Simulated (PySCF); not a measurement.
# C4H11O2: results and run times by method

C4H11O2 (SMILES COCC[OH+]C) has 17 atoms, and is taken here with a charge of +1 and with spin multiplicity 1. A run at the B3LYP-D3(BJ)/def2-TZVP level (252 basis functions) took 16 s in PySCF, on 1 thread of an Arm Neoverse V1. Every run below took under a minute.

Neighbour distances: C–O 1.42 to 1.45 Å, C–C 1.53 Å, O–H 1.08 Å, C–H 1.10 Å. Single points, run with PySCF 2.14.0 (with in-house routines). Settings: def2-TZVP (252 functions); density fitting. Hardware for each run: 1 thread of an Arm Neoverse V1.

| Method | Energy (hartree) | HOMO–LUMO gap (eV) | Wall time |
| --- | --- | --- | --- |
| OPBE | −309.16045 | 6.60 | 35 s |
| PBE-D3(BJ) | −308.93410 | 6.39 | 34 s |
| r²SCAN-D3(BJ) | −309.13299 | 7.13 | 53 s |
| HF | −307.43128 | 16.23 | 5.0 s |
| B3LYP-D3(BJ) | −309.33527 | 8.52 | 16 s |
| LC-ωPBE | −309.12647 | 14.20 | 37 s |
| PBE0-D3(BJ) | −308.95990 | 9.05 | 14 s |

With matching settings and hardware, PBE0-D3(BJ) took about 0.42 times as long as PBE-D3(BJ). A ratio under one can come from fewer iterations or a quieter host. No ratio to PBE-D3(BJ) is drawn for r²SCAN-D3(BJ), since the runs differ in settings.

Each time is the wall time of a single run on a shared host, where other jobs can slow it. Results belong to these settings; their convergence is not shown here.
